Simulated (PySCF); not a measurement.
# C8H10FP at 2 levels of theory: results, times and hardware

C8H10FP (SMILES CP(C)c1ccc(F)cc1) has 20 atoms, and is taken here as neutral and with spin multiplicity 1. An NMR calculation at the PBE0/pcSseg-1 level (227 basis functions) took 72 s in PySCF, on 1 thread of an Arm Neoverse N1. Every run below took under five minutes.

Neighbour distances: C–P 1.85 Å, C–F 1.33 Å, C–C 1.39 to 1.40 Å, C–H 1.09 to 1.10 Å. NMR calculations, run with PySCF 2.14.0 (with in-house routines). Settings: pcSseg-1 (227 functions); density fitting. Each one ran with 1 thread of an Arm Neoverse N1.

| Method | Mean C shielding (ppm) | Mean H shielding (ppm) | HOMO–LUMO gap (eV) | Wall time | Notes |
| --- | --- | --- | --- | --- | --- |
| PBE0 | 75.2 | 27.47 | 6.02 | 72 s | continuum solvent, chloroform |
| WP04 | 62.8 | 28.03 | 5.09 | 69 s |  |

No cost ratio is given, since the runs differ in settings.

Times are wall-clock times, each measured once on a host shared with other jobs, which makes it rough. Results belong to these settings; their convergence is not shown here.
